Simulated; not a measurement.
# BSiH3Te: results and run times by method

BSiH3Te has 6 atoms, and is taken here as neutral and with spin multiplicity 1. A run at the CCSD(T)/def2-TZVPP level (165 basis functions) took 32 s, on 2 threads of an Arm Neoverse V2. Every run below took under a minute.

Neighbour distances include: Si–Te 2.66 Å, B–Te 2.30 Å, B–Si 1.91 Å, Te–H 1.67 Å. Single points, computed with an electronic-structure code. Settings: def2-TZVPP (165 functions); core potential. Each one ran with 2 threads of an Arm Neoverse V2.

| Method | Energy (hartree) | Correlation energy (hartree) | HOMO–LUMO gap (eV) | Wall time | Notes |
| --- | --- | --- | --- | --- | --- |
| PBE-D4 | −583.92617 | – | – | 1.6 s |  |
| r²SCAN-D4 | −584.17786 | – | – | 3.0 s |  |
| B3LYP-D4 | −584.24111 | – | – | 2.0 s |  |
| PBE0-D4 | −583.97329 | – | 4.24 | 2.1 s |  |
| ωB97M-V | −584.04485 | – | – | 7.5 s |  |
| CCSD(T) | −583.01528 | −0.71573 | – | 32 s | 10 frozen orbitals |

On like hardware and at like settings, r²SCAN-D4 took about 1.9 times as long as PBE-D4, ωB97M-V about 4.8 times and CCSD(T) about 20 times.

The CCSD(T) run was launched with `dft run in.yaml --threads 2 --pin off --events-out ev --progress --plain --max-ram 4352MiB`.

Times are wall-clock times, each measured once on a host shared with other jobs, which makes it rough. The times of the program are those of a development build of December 2026. Unless noted, its times include a search for a lower state from other starts. Results belong to these settings; their convergence is not shown here.
